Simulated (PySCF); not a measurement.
# What TPSS and B3LYP cost for C5H11O4

C5H11O4 (SMILES COC(OC)C(C)([O-])O) has 20 atoms, and is taken here with a charge of −1 and with spin multiplicity 1. A run at the B3LYP-D3(BJ)/ma-def2-SVP level (217 basis functions) finished in 43 s in PySCF, on 1 thread of an Intel Xeon at 2.7 GHz. Every run below took under a minute.

Neighbour distances: C–O 1.31 to 1.47 Å, C–C 1.54 to 1.55 Å, O–H 0.97 Å, C–H 1.10 to 1.12 Å. Single points, run with PySCF 2.14.0 (with in-house routines). Settings: density fitting. Hardware for each run: 1 thread of an Intel Xeon at 2.7 GHz.

| Method | Basis | Energy (hartree) | HOMO–LUMO gap (eV) | Wall time | Notes |
| --- | --- | --- | --- | --- | --- |
| TPSS-D3(BJ) | 6-31G (103 functions) | −497.99843 | 5.17 | 9.3 s | continuum solvent, cyclohexane |
| B3LYP-D3(BJ) | ma-def2-SVP (217 functions) | −497.80766 | 5.22 | 43 s | continuum solvent, chloroform |
| ωB97X-D3(BJ) | pcseg-1 (181 functions) | −498.10194 | 9.84 | 25 s |  |

No ratio to TPSS-D3(BJ)/6-31G is drawn for B3LYP-D3(BJ)/ma-def2-SVP or ωB97X-D3(BJ)/pcseg-1, since the runs differ in settings.

Each time is the wall time of a single run on a shared host, where other jobs can slow it. Results belong to these settings; their convergence is not shown here.
